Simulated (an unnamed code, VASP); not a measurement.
# Mg31S33: PBEsol and HSE06

The system is a supercell of composition Mg31S33 with a charge of +2 per cell. A run at the HSE06 level (64 atoms, 1×1×1 shifted k mesh) took 13 s in the unnamed code, on one NVIDIA GB200 GPU and 8 threads of an Arm Neoverse V2.

Cell: 64 atoms, edges of 10.364 Å, angles of 90°, 17.39 Å³ per atom. Single point with forces, populations and analysis of states, run with the unnamed code. Settings: plane waves to 420 eV with PAW; a 1×1×1 shifted k mesh; no spin polarisation; symmetry off. HSE06 took 13 s on one NVIDIA GB200 GPU and 8 threads of an Arm Neoverse V2. Result: gap 2.72 eV, largest force 0.513 eV/Å.

The forces show that the atoms are well away from equilibrium.

The cell is the same as above. Single point with forces and stress, run with VASP 6.6.1. Settings: plane waves to 520 eV with PAW (Mg, S); a 1×1×1 shifted k mesh; no spin polarisation; symmetry off. Result: largest force 0.056 eV/Å.

A busy host probably lengthened the run of PBEsol.

The HSE06 run was launched with `dft run in.yaml --threads 8 --pin off --max-ram 118750MiB --runs-dir r --events-out ev --progress --plain --backend cuda --devices 0, --max-vram 170GiB`.

Times are wall-clock times, each measured once on a host shared with other jobs, which makes it rough. Other jobs may have used the GPU too. The unnamed code was a development build of December 2026, and later builds may differ in speed. Gaps lie between the cell's highest filled and lowest empty level on the k mesh. The results hold for the settings shown, and need not be converged.
